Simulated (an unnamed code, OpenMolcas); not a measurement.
How long does B3LYP take for C12H8?

C12H8 (SMILES C1=Cc2cccc3cccc1c23) has 20 atoms, and is taken here as neutral and with spin multiplicity 3, which need not be its ground state. A run at the B3LYP-D4/def2-TZVP level (420 basis functions) needed 3.2 min in the unnamed code, on 4 threads of an AMD EPYC (Zen 3).

Neighbour distances: C–C 1.36 to 1.47 Å, C–H 1.08 Å. Single point with forces, computed with the unnamed code. Settings: def2-TZVP (420 functions); unrestricted. B3LYP-D4 took 3.2 min on 4 threads of an AMD EPYC (Zen 3). Result: energy −462.20661 hartree, dipole 0.89 D.

Another geometry was used too. Neighbour distances: C–C 1.35 to 1.46 Å, C–H 1.08 Å. Single point, run with OpenMolcas 26.06. Settings: ANO-RCC-VDZP (208 functions); unrestricted; DKH2; RICD fitting. HF result: energy −459.33598 hartree, dipole 0.59 D.

⟨S²⟩ of the unrestricted determinant reaches 2.95, against 2.00 for a pure spin state.

The B3LYP-D4/def2-TZVP run was launched with:
    dft run input.yaml --threads 4 --pin off --max-ram 11264MiB --backend cpu --events-out ev --progress --plain --runs-dir out

Each time is the wall time of a single run on a host shared with other jobs, which makes it rough. The unnamed code was a development build of December 2026, and later builds may differ in speed. Unless noted, its times include a search for a lower state from other starts. Results belong to these settings; their convergence is not shown here.
